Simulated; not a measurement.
# What PBE and CCSD(T) cost for BH2TeCl

BH2TeCl has 5 atoms, and is taken here as neutral and with spin multiplicity 1. A run at the CCSD(T)/def2-TZVPP level (151 basis functions) took 37 s, on 2 threads of an Arm Neoverse V2. Every run below took under a minute.

Neighbour distances: B–Te 2.73 Å, B–Cl 1.72 Å, Te–H 1.65 to 1.69 Å. Single points, run with an electronic-structure code. Settings: def2-TZVPP (151 functions); core potential. Each one ran with 2 threads of an Arm Neoverse V2.

| Method | Energy (hartree) | Correlation energy (hartree) | HOMO–LUMO gap (eV) | Wall time | Notes |
| --- | --- | --- | --- | --- | --- |
| PBE-D4 | −753.98487 | – | – | 1.5 s |  |
| r²SCAN-D4 | −754.27275 | – | – | 3.6 s |  |
| B3LYP-D4 | −754.33582 | – | – | 2.2 s |  |
| PBE0-D4 | −754.04018 | – | 4.35 | 2.1 s |  |
| ωB97M-V | −754.14790 | – | – | 7.0 s |  |
| CCSD(T) | −753.08177 | −0.79241 | – | 37 s | 10 frozen orbitals |

On like hardware and at like settings, r²SCAN-D4 took about 2.4 times as long as PBE-D4, ωB97M-V about 4.7 times and CCSD(T) about 24 times.

The CCSD(T) run was launched with `dft run in.yaml --threads 2 --pin off --events-out ev --progress --plain --max-ram 4352MiB`.

Each time is the wall time of a single run on a shared host, where other jobs can slow it. The program was a development build of December 2026, and later builds may differ in speed. Unless noted, its times include a search for a lower state from other starts. The results hold for the settings shown, and need not be converged.
